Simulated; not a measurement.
# TiNH2 at 12 levels of theory: results, times and hardware

TiNH2 has 4 atoms, and is taken here as neutral and with spin multiplicity 6, which need not be its ground state. A run at the CCSDT(Q)/def2-SVP level (55 basis functions) finished in 2.6 min, on 1 thread of an Arm Neoverse V2. Every run below took under five minutes.

Neighbour distances: Ti–N 1.91 Å, N–H 1.01 Å. Single points, run with an electronic-structure code. Settings: unrestricted. Each run used 1 thread of an Arm Neoverse V2.

| Method | Basis | Energy (hartree) | Correlation energy (hartree) | Wall time | Notes |
| --- | --- | --- | --- | --- | --- |
| LDA | def2-SVP (55 functions) | −902.50095 | – | 11 s |  |
| PBE | def2-SVP (55 functions) | −904.73165 | – | 32 s |  |
| r²SCAN | def2-SVP (55 functions) | −904.97309 | – | 77 s |  |
| HF | def2-SVP (55 functions) | −903.73407 | – | 9.5 s |  |
| B3LYP | def2-SVP (55 functions) | −905.04595 | – | 7.0 s |  |
| PBE0 | def2-SVP (55 functions) | −904.76927 | – | 7.5 s |  |
| ωB97M-V | def2-SVP (55 functions) | −904.93948 | – | 50 s |  |
| B2PLYP | def2-SVP (55 functions) | −904.70790 | – | 15 s | 10 frozen orbitals |
| MP2 | 6-31G (42 functions) | −904.04773 | −0.22725 | 18 s | no frozen orbitals |
| RPA@PBE | def2-SVP (55 functions) | −904.06700 | −0.36646 | 39 s | 10 frozen orbitals |
| CCSD(T) | def2-SVP (55 functions) | −903.93750 | −0.20343 | 57 s | 10 frozen orbitals |
| CCSDT(Q) | def2-SVP (55 functions) | −903.93855 | −0.20447 | 2.6 min | 10 frozen orbitals |

No ratio to PBE/def2-SVP is drawn for the higher levels, because of different settings or searches for a lower state. CCSDT(Q)/def2-SVP lies 1.05 millihartree below CCSD(T)/def2-SVP.

The CCSDT(Q)/def2-SVP run was launched with `dft run in.yaml --threads 1 --pin off --events-out ev --progress --plain --max-ram 2393MiB`.

Times are wall-clock times, each measured once on a shared host, where other jobs can slow it. The times of the program are those of a development build of December 2026. Unless noted, its times include a search for a lower state from other starts. Results belong to these settings; their convergence is not shown here.
